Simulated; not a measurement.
# How long does HSE06 take for EuCd2P2?

The system is a crystal of composition EuCd2P2. A run at the HSE06 level (5 atoms, 4×4×4 k mesh) took 76 s, on 4 threads of an Arm Neoverse V2, building on an earlier run. Every run below took under five minutes.

Starting cell: 5 atoms, space group P-3m1, edges of 4.340, 4.340 and 7.133 Å, angles of 90°, 90° and 120°, 23.27 Å³ per atom. Relaxations of cell and atoms, run with an electronic-structure code. Settings: a 7×7×4 k mesh; spin-polarised.
- PBE (plane waves to 420 eV with PAW): 35 s on 2 threads of an Intel Xeon Platinum 8488C (Sapphire Rapids); relaxed volume 23.36 Å³/atom, no gap, net moment 6.97 μB
- RPBE-D4 (plane waves to 420 eV with PAW): 45 s on 2 threads of an Intel Xeon Platinum 8488C (Sapphire Rapids); relaxed volume 22.42 Å³/atom, no gap, net moment 6.99 μB
- r²SCAN (plane waves to 500 eV with PAW): 2.1 min on 2 threads of an Arm Neoverse V1; relaxed volume 23.16 Å³/atom, gap 0.05 eV, net moment 7.00 μB

No ratio to PBE is drawn for r²SCAN, since the runs differ in hardware and settings.

Another cell: 5 atoms, space group P-3m1, edges of 4.365, 4.365 and 7.212 Å, angles of 90°, 90° and 120°, 23.80 Å³ per atom. Single points with forces, stress and populations, computed with an electronic-structure code. Settings: plane waves to 420 eV with PAW. Hardware for each run: 4 threads of an Arm Neoverse V2.
- PBE+U (6×6×4 mesh; U = 6 eV on Eu; no spin polarisation): 8.2 s; no gap, pressure −1.9 GPa, largest force 0.190 eV/Å
- HSE06 (4×4×4 mesh; spin-polarised; started from an earlier run; also fields on a grid): 76 s; gap 0.89 eV, pressure −0.8 GPa, largest force 0.087 eV/Å, net moment 7.00 μB

No ratio is drawn from the two times, since the runs differ in settings.

The HSE06 run was launched with `dft run input.yaml --threads 4 --pin off --max-ram 7168MiB --backend cpu --events-out ev --progress --plain --runs-dir out`.

Each time is the wall time of a single run on a host shared with other jobs, which makes it rough. The program was a development build of December 2026, and later builds may differ in speed. With spin, its times can include a search for a lower state. Gaps are read on the k mesh, which can miss the band edges. Some runs may not have reached the lowest state. The results hold for the settings shown, and need not be converged.
